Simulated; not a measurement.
# Timings for C2H2ClF2NSi: r²SCAN0 and B97

C2H2ClF2NSi (SMILES FC(F)[SiH]1N=C1Cl) has 9 atoms, and is taken here as neutral and with spin multiplicity 3, which need not be its ground state. A run at the B97/def2-mTZVPP level (174 basis functions) finished in 95 s, on 4 threads of an Arm Neoverse V1. Every run below took under five minutes.

Neighbour distances include: C–Cl 1.70 Å, Si–N 1.79 Å, Si–C 1.77 to 1.91 Å, C–F 1.36 to 1.37 Å. Single points, run with an electronic-structure code. Each one ran with 4 threads of an Arm Neoverse V1.

| Method | Basis | Energy (hartree) | Wall time | Notes |
| --- | --- | --- | --- | --- |
| B97 | def2-mTZVPP (174 functions) | −1081.27736 | 95 s | unrestricted |
| r²SCAN0-D3(BJ)-ATM | def2-SVP (116 functions) | −1080.58182 | 15 s | restricted open-shell |

No cost ratio is given, since the runs differ in settings.

The B97/def2-mTZVPP run was launched with `dft run in.yaml --threads 4 --pin off --events-out ev --progress --plain --max-ram 10444MiB`.

Each time is the wall time of a single run on a host shared with other jobs, which makes it rough. The times of the program are those of a development build of December 2026. Unless noted, its times include a search for a lower state from other starts. The results hold for the settings shown, and need not be converged.
